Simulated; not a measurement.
# La4Y2O9 at 4 levels of theory: results, times and hardware

The system is a crystal of composition La4Y2O9. A run at the HSE06 level (15 atoms, 4×4×2 k mesh) needed 2.2 min, on one NVIDIA H100 GPU and 2 threads of an AMD EPYC 7R13 (Zen 3). Every run below took under five minutes.

Cell: 15 atoms, space group Cm, edges of 7.491, 7.491 and 9.053 Å, angles of 100.5°, 100.5° and 28.4°, 15.82 Å³ per atom. Single points with forces, stress and bands on a path, run with an electronic-structure code. Settings: no spin polarisation. Each one ran with one NVIDIA H100 GPU and 2 threads of an AMD EPYC 7R13 (Zen 3).
- PBE (plane waves to 420 eV with PAW; 8×8×4 mesh): 20 s; gap 3.50 eV, pressure 1.5 GPa, largest force 0.063 eV/Å
- r²SCAN (plane waves to 500 eV with PAW; 8×8×4 mesh): 19 s; gap 3.95 eV, pressure 0.0 GPa, largest force 0.003 eV/Å
- HSE06 (plane waves to 420 eV with PAW; 4×4×2 mesh; also fields on a grid): 2.2 min; gap 5.00 eV, pressure −1.1 GPa, largest force 0.115 eV/Å
- PBE0 (plane waves to 420 eV with PAW; 4×4×2 mesh): 2.0 min; gap 5.75 eV, pressure −1.1 GPa, largest force 0.108 eV/Å

No ratio to PBE is drawn for r²SCAN, HSE06 or PBE0, since the runs differ in settings.

Starting cell: 15 atoms, space group Cm, edges of 7.540, 7.540 and 9.089 Å, angles of 100.8°, 100.8° and 28.3°, 16.03 Å³ per atom. Relaxation of cell and atoms, computed with an electronic-structure code. Further output: fields on a grid. Settings: plane waves to 500 eV with PAW; a 6×6×4 k mesh; no spin polarisation. r²SCAN took 53 s on one NVIDIA H100 GPU and 2 threads of an AMD EPYC 7R13 (Zen 3). Result: relaxed volume 15.82 Å³/atom, gap 3.95 eV.

Times are wall-clock times, each measured once on a host shared with other jobs, which makes it rough. Other jobs may have used the GPU too. The program was a development build of December 2026, and later builds may differ in speed. Gaps are read on the k mesh, which can miss the band edges. The results hold for the settings shown, and need not be converged.
